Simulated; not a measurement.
# CH5BeNS at 2 levels of theory: results, times and hardware

CH5BeNS (SMILES [BeH-]1[NH]C[SH+]1) has 9 atoms, and is taken here as neutral and with spin multiplicity 1. A run at the r²SCAN-D4/def2-SVP level (80 basis functions) finished in 1.6 s, on 2 threads of an AMD EPYC 7R43 (Zen 3). Every run below took under ten seconds.

Neighbour distances include: C–S 1.83 Å, Be–S 2.18 Å, C–N 1.41 Å, Be–N 1.53 Å. Single points, computed with an electronic-structure code. Each one ran with 2 threads of an AMD EPYC 7R43 (Zen 3).
- r²SCAN-D4 (def2-SVP, 80 functions; no search from other starts): 1.6 s; energy −508.49951 hartree
- HF (STO-3G, 29 functions): 0.18 s; energy −501.70997 hartree

No cost ratio is given, since the runs differ in settings.

The r²SCAN-D4/def2-SVP run was launched with `dft run input.yaml --threads 2 --pin off --max-ram 4350MiB --events-out events.jsonl --progress --plain --runs-dir runs`.

Each time is the wall time of a single run on a host shared with other jobs, which makes it rough. The program was a development build of December 2026, and later builds may differ in speed. Unless noted, its times include a search for a lower state from other starts. The results hold for the settings shown, and need not be converged.
